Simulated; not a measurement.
# What PBE and HSE06 cost for Si32O

The system is a supercell of composition Si32O with a charge of −1 per cell. A run at the HSE06 level (33 atoms, 1×1×1 shifted k mesh) finished in 59 s, on 8 threads of an Arm Neoverse V1, building on an earlier run. Every run below took under five minutes.

Cell: 33 atoms, edges of 9.474 Å, angles of 109.5°, 19.84 Å³ per atom. Single points with forces, run with an electronic-structure code. Settings: a 1×1×1 shifted k mesh; spin-polarised; total moment held. Hardware for each run: 8 threads of an Arm Neoverse V1.

| Method | Basis | Gap (eV) | Largest force (eV/Å) | Net moment (μB) | Wall time | Notes |
| --- | --- | --- | --- | --- | --- | --- |
| PBE | PAW (an earlier set), 550 eV | 0.24 | 0.035 | 1.00 | 10 s |  |
| r²SCAN | PAW (an earlier set), 500 eV | 0.33 | 0.500 | 1.00 | 16 s |  |
| HSE06 | PAW (an earlier set), 420 eV | 0.60 | 0.582 | 1.00 | 59 s | started from an earlier run; also populations, field gradients and analysis of states |

No ratio to PBE is drawn for r²SCAN or HSE06, since the runs differ in settings. At one k point in this cell, the results of HSE06 may be off.

The HSE06 run was launched with `dft run input.yaml --threads 8 --pin off --max-ram 18841MiB --backend cpu --events-out ev --progress --plain --runs-dir out`.

Times are wall-clock times, each measured once on a shared host, where other jobs can slow it. The program was a development build of December 2026, and later builds may differ in speed. With spin, its times can include a search for a lower state. Gaps lie between the cell's highest filled and lowest empty level on the k mesh. The 1×1×1 mesh is coarse, and a denser one would cost more. The results hold for the settings shown, and need not be converged.
